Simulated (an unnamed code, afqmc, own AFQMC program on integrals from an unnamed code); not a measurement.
BGeH4: results and run times by method

BGeH4 has 6 atoms, and is taken here as neutral and with spin multiplicity 4, which need not be its ground state. A run at the CCSD(T)/def2-QZVPP level (266 basis functions) took 16 s in the unnamed code, on one NVIDIA H100 GPU and 1 thread of an AMD EPYC 7R13 (Zen 3).

Neighbour distances: B–Ge 1.97 Å, Ge–H 1.54 Å, B–H 1.19 Å. Single points, computed with the unnamed code. Settings: unrestricted.

Method    Basis                       Energy (hartree)  Correlation energy (hartree)  Wall time  Hardware                                           Notes
PBE       cc-pVDZ (61 functions)      −2103.59807       –                             8.5 s      1 thread, AMD EPYC 7R43 (Zen 3)
revPBE    cc-pVDZ (61 functions)      −2103.80378       –                             8.5 s      1 thread, AMD EPYC 7R43 (Zen 3)
r²SCAN    cc-pVDZ (61 functions)      −2103.93895       –                             7.5 s      1 thread, AMD EPYC 7R43 (Zen 3)
HF        cc-pVDZ (61 functions)      −2102.10229       –                             1.1 s      1 thread, AMD EPYC 7R43 (Zen 3)
B3LYP     cc-pVDZ (61 functions)      −2104.01375       –                             2.2 s      1 thread, AMD EPYC 7R43 (Zen 3)
PBE0      cc-pVDZ (61 functions)      −2103.66274       –                             2.3 s      1 thread, AMD EPYC 7R43 (Zen 3)
ωB97M-V   cc-pVDZ (61 functions)      −2103.80664       –                             7.5 s      1 thread, AMD EPYC 7R43 (Zen 3)
B2PLYP    cc-pVDZ (61 functions)      −2103.49495       –                             2.8 s      1 thread, AMD EPYC 7R43 (Zen 3)                    15 frozen orbitals
RPA@PBE   cc-pVDZ (61 functions)      −2102.42526       −0.35354                      12 s       1 thread, AMD EPYC 7R43 (Zen 3)                    15 frozen orbitals
CCSD(T)   cc-pVDZ (61 functions)      −2102.30893       −0.20664                      6.0 s      1 thread, AMD EPYC 7R43 (Zen 3)                    15 frozen orbitals
CCSD(T)   def2-QZVPP (266 functions)  −2102.44522       −0.25476                      16 s       1 × NVIDIA H100 + 1 thread, AMD EPYC 7R13 (Zen 3)  15 frozen orbitals
BCCD(T)   cc-pVDZ (61 functions)      −2102.30893       −0.20664                      6.0 s      1 thread, AMD EPYC 7R43 (Zen 3)                    15 frozen orbitals
CCSDT(Q)  cc-pVDZ (61 functions)      −2102.31033       −0.20804                      52 s       1 thread, AMD EPYC 7R43 (Zen 3)                    15 frozen orbitals

No ratio to PBE/cc-pVDZ is drawn for the higher levels, because of different hardware or settings or searches for a lower state. CCSDT(Q)/cc-pVDZ lies 1.40 millihartree below CCSD(T)/cc-pVDZ.

The geometry is the same as above. Single points, run with afqmc (an in-house AFQMC program). Settings: 6-31G (44 functions); unrestricted; 11 correlated electrons; integrals made beforehand.

Method    Energy (hartree)  Hardware                                                Notes
AFQMC/HF  −2101.89417       1 thread, Intel Xeon at 2.5 GHz (Skylake/Cascade Lake)  phaseless, with the HF trial state; statistical error 1.30 millihartree
AFQMC/HF  −2101.89469       1 × NVIDIA H100 + 2 threads, AMD EPYC 7R13 (Zen 3)      phaseless, with the HF trial state; statistical error 0.60 millihartree

The CCSD(T)/def2-QZVPP run was launched with:
    dft run in.yaml --threads 1 --pin off --events-out ev --progress --plain --max-ram 24576MiB --backend cuda --devices 0, --max-vram 18GiB

Each time is the wall time of a single run on a shared host, where other jobs can slow it. Other jobs may have used the GPU too. The times of the unnamed code are those of a development build of December 2026. Unless noted, its times include a search for a lower state from other starts. The results hold for the settings shown, and need not be converged.
